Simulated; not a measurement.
# Timings for C5H9Al: r²SCAN, CCSD(T) and more

C5H9Al (SMILES C#[C][Al]([CH3])[CH2]C) has 15 atoms, and is taken here as neutral and with spin multiplicity 1. A run at the CCSD(T)/def2-SVP level (133 basis functions) finished in 27 s, on 2 threads of an Arm Neoverse V1.

Neighbour distances: Al–C 1.93 to 1.97 Å, C–C 1.22 to 1.54 Å, C–H 1.08 to 1.11 Å. Single points, computed with an electronic-structure code. Each run used 2 threads of an Arm Neoverse V1.

| Method | Basis | Energy (hartree) | Correlation energy (hartree) | HOMO–LUMO gap (eV) | Dipole (D) | Wall time | Notes |
| --- | --- | --- | --- | --- | --- | --- | --- |
| PBE0 | def2-SVPD (196 functions) | −437.76014 | – | 6.23 | 0.22 | 8.7 s | also forces |
| MP2 | def2-TZVPP (323 functions) | −437.44747 | −0.90753 | – | – | 12 s | 10 frozen orbitals |
| CCSD(T) | def2-SVP (133 functions) | −437.07514 | −0.83553 | – | – | 27 s | 10 frozen orbitals |

No ratio to PBE0/def2-SVPD is drawn for MP2/def2-TZVPP or CCSD(T)/def2-SVP, since the runs differ in settings.

Another geometry was used too. Neighbour distances: Al–C 1.95 to 2.01 Å, C–C 1.21 to 1.54 Å, C–H 1.06 to 1.10 Å. Single point, computed with an electronic-structure code. Settings: def2-SVP (133 functions); no search from other starts. r²SCAN-D4 took 3.0 s on 2 threads of an Arm Neoverse V1. Result: energy −437.95271 hartree, HOMO–LUMO gap 4.58 eV.

The CCSD(T)/def2-SVP run was launched with `dft run input.yaml --threads 2 --pin off --max-ram 5220MiB --events-out events.jsonl --progress --plain --runs-dir runs`.

Each time is the wall time of a single run on a shared host, where other jobs can slow it. The program was a development build of December 2026, and later builds may differ in speed. Unless noted, its times include a search for a lower state from other starts. Results belong to these settings; their convergence is not shown here.
